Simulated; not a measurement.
# NaB3H8: results and run times by method

The system is a periodic cell of composition NaB3H8. A run at the r²SCAN level (24 atoms, 4×5×7 k mesh) took 1.7 min, on 1 thread of an Arm Neoverse V1. Every run below took under five minutes.

Cell: 24 atoms, space group Pmn2_1, edges of 8.151, 5.750 and 4.685 Å, angles of 90°, 9.15 Å³ per atom. Single points with forces, stress, populations and field gradients, computed with an electronic-structure code. Settings: a 4×5×7 k mesh; no spin polarisation. Each one ran with 1 thread of an Arm Neoverse V1.
- PBE (plane waves to 420 eV with PAW): 51 s; gap 5.78 eV, pressure 0.0 GPa, largest force 0.095 eV/Å
- r²SCAN (plane waves to 500 eV with PAW): 1.7 min; gap 6.18 eV, pressure −1.3 GPa, largest force 0.214 eV/Å

No cost ratio is given, since the runs differ in settings.

The r²SCAN run was launched with `dft run input.yaml --threads 1 --pin off --max-ram 2560MiB --backend cpu --events-out ev --progress --plain --runs-dir out`.

Each time is the wall time of a single run on a host shared with other jobs, which makes it rough. The times of the program are those of a development build of December 2026. Gaps are read on the k mesh, which can miss the band edges. Results belong to these settings; their convergence is not shown here.
